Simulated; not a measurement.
# Timings for Ge2Si2H10: BLYP, CCSD(T) and more

Ge2Si2H10 (SMILES [SiH3][GeH2][SiH2][GeH3]) has 14 atoms, and is taken here as neutral and with spin multiplicity 1. A run at the CCSD(T)/def2-SVP level (150 basis functions) finished in 26 s, on 4 threads of an Arm Neoverse V1.

Neighbour distances: Ge–Si 2.38 Å, Ge–H 1.54 Å, Si–H 1.49 Å. Single points, run with an electronic-structure code. Each one ran with 4 threads of an Arm Neoverse V1.

| Method | Basis | Energy (hartree) | Correlation energy (hartree) | HOMO–LUMO gap (eV) | Dipole (D) | Wall time | Notes |
| --- | --- | --- | --- | --- | --- | --- | --- |
| BLYP-D4 | def2-TZVPP (320 functions) | −4739.12366 | – | 5.76 | – | 3.7 s |  |
| revPBE-D4 | def2-TZVPP (320 functions) | −4738.60957 | – | 5.85 | – | 3.7 s |  |
| B97M-V | def2-TZVPP (320 functions) | −4738.10426 | – | 6.22 | – | 18 s |  |
| r²SCAN-D4 | def2-TZVPP (320 functions) | −4738.95057 | – | 6.31 | 0.12 | 8.5 s | also forces |
| CAM-B3LYP-D4 | def2-TZVPP (320 functions) | −4739.27723 | – | 9.80 | – | 9.0 s |  |
| HSE06-D4 | def2-TZVPP (320 functions) | −4738.24371 | – | 6.88 | – | 8.5 s |  |
| PBE0-D4 | def2-TZVPP (320 functions) | −4738.25803 | – | 7.63 | – | 8.0 s |  |
| PBE-QIDH | def2-TZVPP (320 functions) | −4737.42163 | – | – | – | 12 s | 28 frozen orbitals |
| MP2 | def2-TZVPP (320 functions) | −4735.22826 | −0.78748 | – | – | 9.0 s | 28 frozen orbitals |
| RPA@PBE | def2-TZVPP (320 functions) | −4735.74457 | −1.39446 | – | – | 10 s | 28 frozen orbitals |
| CCSD(T) | def2-SVP (150 functions) | −4734.46902 | −0.76247 | – | – | 26 s | 28 frozen orbitals |

On like hardware and at like settings, PBE-QIDH/def2-TZVPP took about 3.3 times as long as BLYP-D4/def2-TZVPP, MP2/def2-TZVPP about 2.5 times and RPA@PBE/def2-TZVPP about 2.7 times. No ratio to BLYP-D4/def2-TZVPP is drawn for r²SCAN-D4/def2-TZVPP or CCSD(T)/def2-SVP, since the runs differ in settings.

The CCSD(T)/def2-SVP run was launched with `dft run in.yaml --threads 4 --pin off --events-out ev --progress --plain --max-ram 11315MiB`.

Each time is the wall time of a single run on a shared host, where other jobs can slow it. The times of the program are those of a development build of December 2026. Unless noted, its times include a search for a lower state from other starts. The results hold for the settings shown, and need not be converged.
